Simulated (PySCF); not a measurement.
What KT3 and PBE0 cost for C3H19Ge2N3OSi2

C3H19Ge2N3OSi2 (SMILES CO[SiH]([NH][GeH2][CH3])[NH][GeH2][NH][SiH2]C) has 30 atoms, and is taken here as neutral and with spin multiplicity 1. A run at the PBE0/def2-SVP level (293 basis functions) finished in 39 s in PySCF, on 1 thread of an Intel Xeon 6975P-C (Granite Rapids).

Neighbour distances include: Ge–N 1.80 to 1.82 Å, Ge–C 1.97 Å, Si–O 1.63 Å, Si–N 1.71 to 1.73 Å. Single point, run with PySCF 2.14.0 (with in-house routines). Settings: def2-SVP (293 functions); density fitting. PBE0 took 39 s on 1 thread of an Intel Xeon 6975P-C (Granite Rapids). Result: energy −5096.20456 hartree, HOMO–LUMO gap 7.79 eV, dipole 1.42 D.

The geometry is the same as above. NMR calculation, computed with PySCF 2.14.0 (with in-house routines). Settings: 6-31G* (236 functions); density fitting. KT3 took 84 s on 1 thread of an Intel Xeon 6975P-C (Granite Rapids). Result: mean C shielding 175.2 ppm, mean H shielding 29.92 ppm, HOMO–LUMO gap 5.61 eV.

Times are wall-clock times, each measured once on a host shared with other jobs, which makes it rough. The results hold for the settings shown, and need not be converged.
